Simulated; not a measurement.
AlBSiH: results and run times by method

AlBSiH (SMILES [Al][B]=[SiH+]) has 4 atoms, and is taken here with a charge of +1 and with spin multiplicity 3, which need not be its ground state. A run at the r²SCAN-D4/def2-SVP level (55 basis functions) needed 2.4 s, on 1 thread of an Intel Xeon 6975P-C (Granite Rapids). Every run below took under ten seconds.

Neighbour distances: B–Si 1.82 Å, Al–B 2.01 Å, Si–H 1.46 Å. Single points, computed with an electronic-structure code. Settings: unrestricted. Each run used 1 thread of an Intel Xeon 6975P-C (Granite Rapids).

Method     Basis                    Energy (hartree)  Wall time  Notes
r²SCAN-D4  def2-SVP (55 functions)  −556.66227        2.4 s      no search from other starts
HF         STO-3G (24 functions)    −549.22471        0.71 s

No ratio is drawn from the two times, since the runs differ in settings. ⟨S²⟩ of the unrestricted determinant reaches 2.72, against 2.00 for a pure spin state.

The r²SCAN-D4/def2-SVP run was launched with:
    dft run input.yaml --threads 1 --pin off --max-ram 2610MiB --events-out events.jsonl --progress --plain --runs-dir runs

Times are wall-clock times, each measured once on a host shared with other jobs, which makes it rough. The times of the program are those of a development build of December 2026. Unless noted, its times include a search for a lower state from other starts. Results belong to these settings; their convergence is not shown here.
